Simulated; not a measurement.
# Timings for C5H11Na: r²SCAN, CCSD(T) and more

C5H11Na (SMILES CC(C)(C)[CH2][Na]) has 17 atoms, and is taken here as neutral and with spin multiplicity 1. A run at the CCSD(T)/def2-SVP level (140 basis functions) finished in 46 s, on 2 threads of an Arm Neoverse V2.

Neighbour distances: Na–C 2.34 Å, C–C 1.53 to 1.54 Å, C–H 1.10 to 1.11 Å. Single points, computed with an electronic-structure code. Each one ran with 2 threads of an Arm Neoverse V2.
- PBE0 (def2-SVPD, 206 functions; also forces): 8.4 s; energy −358.87840 hartree, HOMO–LUMO gap 3.13 eV, dipole 5.65 D
- MP2 (def2-TZVPP, 341 functions; 6 frozen orbitals): 14 s; energy −358.69828 hartree, correlation energy −1.08074 hartree
- CCSD(T) (def2-SVP, 140 functions; 6 frozen orbitals): 46 s; energy −358.19467 hartree, correlation energy −0.84611 hartree

No ratio to PBE0/def2-SVPD is drawn for MP2/def2-TZVPP or CCSD(T)/def2-SVP, since the runs differ in settings.

Another geometry was used too. Neighbour distances: Na–C 2.32 Å, C–C 1.52 to 1.54 Å, C–H 1.09 to 1.10 Å. Single point, computed with an electronic-structure code. Settings: def2-SVP (140 functions); no search from other starts. r²SCAN-D4 took 3.3 s on 2 threads of an Arm Neoverse V2. Result: energy −359.05252 hartree.

The CCSD(T)/def2-SVP run was launched with `dft run input.yaml --threads 2 --pin off --max-ram 4350MiB --events-out events.jsonl --progress --plain --runs-dir runs`.

Times are wall-clock times, each measured once on a shared host, where other jobs can slow it. The times of the program are those of a development build of December 2026. Unless noted, its times include a search for a lower state from other starts. Results belong to these settings; their convergence is not shown here.
